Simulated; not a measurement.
# What PBE and B3LYP cost for SnSiNH8OCl

SnSiNH8OCl has 13 atoms, and is taken here as neutral and with spin multiplicity 1. A geometry optimisation at the B3LYP/def2-SVP level (130 basis functions) took 37 s, on 4 threads of an Arm Neoverse V2. Every run below took under a minute.

Neighbour distances at the start include: Sn–Cl 2.38 Å, Sn–O 1.98 Å, Si–N 1.75 Å, Sn–H 1.70 to 1.72 Å. No bond of normal length joins SnH3OCl and SiNH5, which come within 2.21 Å. Geometry optimisation, run with an electronic-structure code. Settings: def2-SVP (130 functions); core potential. B3LYP took 37 s on 4 threads of an Arm Neoverse V2. Result: energy −1098.60031 hartree, dipole 2.57 D.

Neighbour distances at the start include: Sn–Cl 2.41 Å, Sn–O 2.02 Å, Si–N 1.74 Å, Sn–H 1.71 to 1.73 Å. No bond of normal length joins SnH3OCl and SiNH5, which come within 2.18 Å. Geometry optimisation, computed with an electronic-structure code. Settings: def2-SVP (130 functions); core potential. PBE took 38 s on 4 threads of an Arm Neoverse V2. Result: energy −1097.98488 hartree, dipole 1.94 D.

The B3LYP run was launched with `dft run input.yaml --threads 4 --pin off --max-ram 5120MiB --backend cpu --events-out ev --progress --plain --runs-dir out`.

Each time is the wall time of a single run on a host shared with other jobs, which makes it rough. The program was a development build of December 2026, and later builds may differ in speed. Unless noted, its times include a search for a lower state from other starts. The results hold for the settings shown, and need not be converged.
